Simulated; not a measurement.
# What PBE0 and CCSD(T) cost for C2HLiO

C2HLiO has 5 atoms, and is taken here as neutral and with spin multiplicity 1. A run at the CCSD(T)/def2-TZVPP level (126 basis functions) needed 33 s, on 1 thread of an AMD EPYC (Zen 3). Every run below took under a minute.

Neighbour distances include: C–O 1.25 Å, C–C 1.26 Å, Li–O 1.94 Å, Li–C 1.92 to 2.21 Å. Single points, run with an electronic-structure code. Each run used 1 thread of an AMD EPYC (Zen 3).
- PBE0 (def2-TZVPD, 140 functions; also forces): 11 s; energy −159.40033 hartree, HOMO–LUMO gap 4.76 eV, dipole 4.85 D
- CCSD(T) (def2-TZVPP, 126 functions; 3 frozen orbitals): 33 s; energy −159.27845 hartree, correlation energy −0.62099 hartree

No cost ratio is given, since the runs differ in settings. A busy host probably lengthened the run of PBE0/def2-TZVPD.

The CCSD(T)/def2-TZVPP run was launched with `dft run input.yaml --threads 1 --pin off --max-ram 2610MiB --events-out events.jsonl --progress --plain --runs-dir runs`.

Each time is the wall time of a single run on a shared host, where other jobs can slow it. The times of the program are those of a development build of December 2026. Unless noted, its times include a search for a lower state from other starts. The results hold for the settings shown, and need not be converged.
